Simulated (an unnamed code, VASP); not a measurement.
# What r²SCAN cost for LaS2

The system is a crystal of composition LaS2. A relaxation of cell and atoms at the r²SCAN+rVV10 level (12 atoms, 4×6×4 k mesh) needed 3.3 min in the unnamed code, on 4 threads of an Arm Neoverse V1.

Starting cell: 12 atoms, space group P2_1/c, edges of 8.107, 4.073 and 8.071 Å, angles of 90°, 89.9° and 90°, 22.21 Å³ per atom. Relaxation of cell and atoms, computed with the unnamed code. Settings: plane waves to 500 eV with PAW; a 4×6×4 k mesh; no spin polarisation. r²SCAN+rVV10 took 3.3 min on 4 threads of an Arm Neoverse V1. Result: relaxed volume 23.04 Å³/atom, gap 0.85 eV.

The cell is the same as at the start above. Single point with forces, stress and fields on a grid, computed with VASP 6.6.1. Settings: plane waves to 500 eV with PAW (La, S); a 4×6×4 k mesh; no spin polarisation; PBEsol, with 1 MPI rank on an Intel Xeon Platinum 8481C (Sapphire Rapids). Result: gap 0.37 eV, pressure −0.1 GPa, largest force 0.067 eV/Å.

The r²SCAN+rVV10 run was launched with `dft run input.yaml --threads 4 --pin off --max-ram 4608MiB --backend cpu --events-out ev --progress --plain --runs-dir out`.

Times are wall-clock times, each measured once on a host shared with other jobs, which makes it rough. The unnamed code was a development build of December 2026, and later builds may differ in speed. Gaps are read on the k mesh, which can miss the band edges. Results belong to these settings; their convergence is not shown here.
